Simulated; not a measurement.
What r²SCAN and CCSD(T) cost for C4H4N2OS

C4H4N2OS (SMILES O=Cn1cc(S)cn1) has 12 atoms, and is taken here as neutral and with spin multiplicity 1. A run at the CCSD(T)/def2-SVP level (136 basis functions) needed 45 s, on 2 threads of an Arm Neoverse V1. Every run below took under a minute.

Neighbour distances include: C–S 1.75 Å, C–O 1.20 Å, N–N 1.34 Å, C–N 1.31 to 1.40 Å. Single points, computed with an electronic-structure code. Each one ran with 2 threads of an Arm Neoverse V1.

Method   Basis                       Energy (hartree)  Correlation energy (hartree)  Wall time  Notes
MP2      def2-TZVPP (315 functions)  −736.62500        −1.42592                      16 s       12 frozen orbitals
CCSD(T)  def2-SVP (136 functions)    −735.90847        −1.23486                      45 s       12 frozen orbitals

No ratio is drawn from the two times, since the runs differ in settings.

Another geometry was used too. Neighbour distances include: C–S 1.75 Å, C–O 1.19 Å, N–N 1.35 Å, C–N 1.30 to 1.38 Å. Single point, run with an electronic-structure code. Settings: def2-SVP (136 functions); no search from other starts. r²SCAN-D4 took 2.9 s on 2 threads of an Arm Neoverse V1. Result: energy −737.13425 hartree, HOMO–LUMO gap 3.56 eV.

The CCSD(T)/def2-SVP run was launched with:
    dft run input.yaml --threads 2 --pin off --max-ram 5220MiB --events-out events.jsonl --progress --plain --runs-dir runs

Times are wall-clock times, each measured once on a shared host, where other jobs can slow it. The times of the program are those of a development build of December 2026. Unless noted, its times include a search for a lower state from other starts. The results hold for the settings shown, and need not be converged.
